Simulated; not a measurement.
# What PBE and PBE0 cost for CH5N2Si

CH5N2Si has 9 atoms, and is taken here as neutral and with spin multiplicity 2. A run at the PBE0-D4/def2-TZVP level took 46 s, on 4 threads of an Arm Neoverse V1. Every run below took under a minute.

Neighbour distances at the start: Si–N 1.79 Å, C–N 1.19 Å, Si–H 1.50 to 1.51 Å, N–H 1.02 Å. No bond of normal length joins SiNH5 and CN, which come within 2.21 Å. Geometry optimisation, run with an electronic-structure code. Settings: def2-SVP (85 functions); unrestricted. PBE took 42 s on 2 threads of an Intel Xeon Platinum 8259CL (Cascade Lake). Result: energy −439.45996 hartree, dipole 5.49 D.

Another geometry was used too. Neighbour distances: Si–N 1.73 Å, C–N 1.17 Å, Si–H 1.49 to 1.50 Å, N–H 1.01 Å. No bond of normal length joins SiNH5 and CN, which come within 10.25 Å. The geometry need not be a minimum. Single point with forces, run with an electronic-structure code. Settings: def2-TZVP; unrestricted. PBE0-D4 took 46 s on 4 threads of an Arm Neoverse V1. Result: energy −439.74323 hartree.

The PBE0-D4/def2-TZVP run was launched with `dft run in.yaml --threads 4 --pin off --events-out ev --progress --plain --max-ram 9574MiB`.

Each time is the wall time of a single run on a host shared with other jobs, which makes it rough. The program was a development build of December 2026, and later builds may differ in speed. Unless noted, its times include a search for a lower state from other starts. Results belong to these settings; their convergence is not shown here.
